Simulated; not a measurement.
# What PBE and PBE0 cost for Ag3

Ag3 has 3 atoms, and is taken here with a charge of −1 and with spin multiplicity 1. A run at the PBE0-D4/def2-TZVPD level (120 basis functions) finished in 4.2 s, on 4 threads of an Arm Neoverse V1. Every run below took under ten seconds.

Neighbour distances: Ag–Ag 2.64 to 3.02 Å. Single points, computed with an electronic-structure code. Settings: def2-TZVPD (120 functions); core potential. Each one ran with 4 threads of an Arm Neoverse V1.

| Method | Energy (hartree) | HOMO–LUMO gap (eV) | Wall time | Notes |
| --- | --- | --- | --- | --- |
| PBE-D4 | −441.09651 | – | 1.1 s | no search from other starts; started from an earlier run |
| r²SCAN-D4 | −441.19254 | 0.08 | 2.9 s | no search from other starts; started from an earlier run |
| PBE0-D4 | −441.02218 | 0.91 | 4.2 s |  |

No ratio to PBE-D4 is drawn for r²SCAN-D4 or PBE0-D4, because of different settings or a start from an earlier run. The highest filled level lies above zero in at least one run, where the extra charge is then held only by the finite basis.

The PBE0-D4 run was launched with `dft run in.yaml --threads 4 --pin off --events-out ev --progress --plain --max-ram 3916MiB`.

Each time is the wall time of a single run on a host shared with other jobs, which makes it rough. The times of the program are those of a development build of December 2026. Unless noted, its times include a search for a lower state from other starts. The results hold for the settings shown, and need not be converged.
